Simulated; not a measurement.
CAlGe at 9 levels of theory: results, times and hardware

CAlGe has 3 atoms, and is taken here with a charge of +1 and with spin multiplicity 1. A run at the RPA@PBE/cc-pVTZ level (107 basis functions) finished in 64 s, on 1 thread of an AMD EPYC 7R13 (Zen 3). Every run below took under five minutes.

Neighbour distances: Ge–C 1.74 Å, Al–C 1.81 Å. Single points, run with an electronic-structure code. Settings: cc-pVTZ (107 functions); unrestricted. Each one ran with 1 thread of an AMD EPYC 7R13 (Zen 3).

Method   Energy (hartree)  Correlation energy (hartree)  Wall time  Notes
BLYP     −2357.24875       –                             38 s
PBE      −2356.68222       –                             35 s
r²SCAN   −2357.11674       –                             85 s       also forces
HF       −2354.85146       –                             22 s
B3LYP    −2357.24574       –                             52 s
PBE0     −2356.75230       –                             30 s       also forces
ωB97M-V  −2357.03854       –                             89 s       also forces
B2PLYP   −2356.62012       –                             29 s       20 frozen orbitals
RPA@PBE  −2355.24794       −0.49087                      64 s       20 frozen orbitals

No ratio to PBE is drawn for the higher levels, because of different settings or searches for a lower state. ⟨S²⟩ of the unrestricted determinant reaches 1.02, against 0.00 for a pure spin state.

The RPA@PBE run was launched with:
    dft run in.yaml --threads 1 --pin off --events-out ev --progress --plain --max-ram 2816MiB --backend cpu

Each time is the wall time of a single run on a host shared with other jobs, which makes it rough. The times of the program are those of a development build of December 2026. Unless noted, its times include a search for a lower state from other starts. Results belong to these settings; their convergence is not shown here.
